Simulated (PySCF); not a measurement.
# Timings for C7H9N2: HCTH407 and PBE0

C7H9N2 (SMILES CC=C(C)c1cc[n-]n1) has 18 atoms, and is taken here with a charge of −1 and with spin multiplicity 1. An NMR calculation at the PBE0/pcSseg-1 level (198 basis functions) took 61 s in PySCF, on 1 thread of an Arm Neoverse N1. Every run below took under five minutes.

Neighbour distances: N–N 1.32 Å, C–N 1.34 to 1.35 Å, C–C 1.34 to 1.51 Å, C–H 1.08 to 1.09 Å. NMR calculations, run with PySCF 2.14.0 (with in-house routines). Settings: density fitting. Each run used 1 thread of an Arm Neoverse N1.
- HCTH407 (IGLO-II, 252 functions): 82 s; mean C shielding 91.8 ppm, mean H shielding 28.28 ppm, HOMO–LUMO gap 3.51 eV
- PBE0 (pcSseg-1, 198 functions; also field gradients and fields on a grid): 61 s; mean C shielding 88.3 ppm, mean H shielding 27.89 ppm, HOMO–LUMO gap 5.42 eV

No ratio is drawn from the two times, since the runs differ in settings.

Times are wall-clock times, each measured once on a host shared with other jobs, which makes it rough. Results belong to these settings; their convergence is not shown here.
